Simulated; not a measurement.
# How long does r²SCAN take for ZnTeO4?

The system is a crystal of composition ZnTeO4. A run at the r²SCAN level (6 atoms, 8×8×12 k mesh) needed 33 s, on 1 thread of an Intel Xeon 6975P-C (Granite Rapids). Every run below took under five minutes.

Cell: 6 atoms, space group Cmmm, edges of 4.825, 4.825 and 3.107 Å, angles of 90°, 90° and 96.6°, 11.97 Å³ per atom. Single points with forces and stress, run with an electronic-structure code. Settings: an 8×8×12 k mesh; no spin polarisation. Each one ran with 1 thread of an Intel Xeon 6975P-C (Granite Rapids).

| Method | Basis | Gap (eV) | Pressure (GPa) | Largest force (eV/Å) | Wall time | Notes |
| --- | --- | --- | --- | --- | --- | --- |
| PBE | PAW, 420 eV | 0.17 | 0.0 | 0.006 | 1.9 min | also bands on a path, DOS, Bader charges and populations |
| r²SCAN | PAW, 500 eV | 0.61 | −7.8 | 0.446 | 33 s |  |

No ratio is drawn from the two times, since the runs differ in settings.

The r²SCAN run was launched with `dft run input.yaml --threads 1 --pin off --max-ram 2560MiB --backend cpu --events-out ev --progress --plain --runs-dir out`.

Each time is the wall time of a single run on a host shared with other jobs, which makes it rough. The times of the program are those of a development build of December 2026. Gaps are read on the k mesh, which can miss the band edges. Results belong to these settings; their convergence is not shown here.
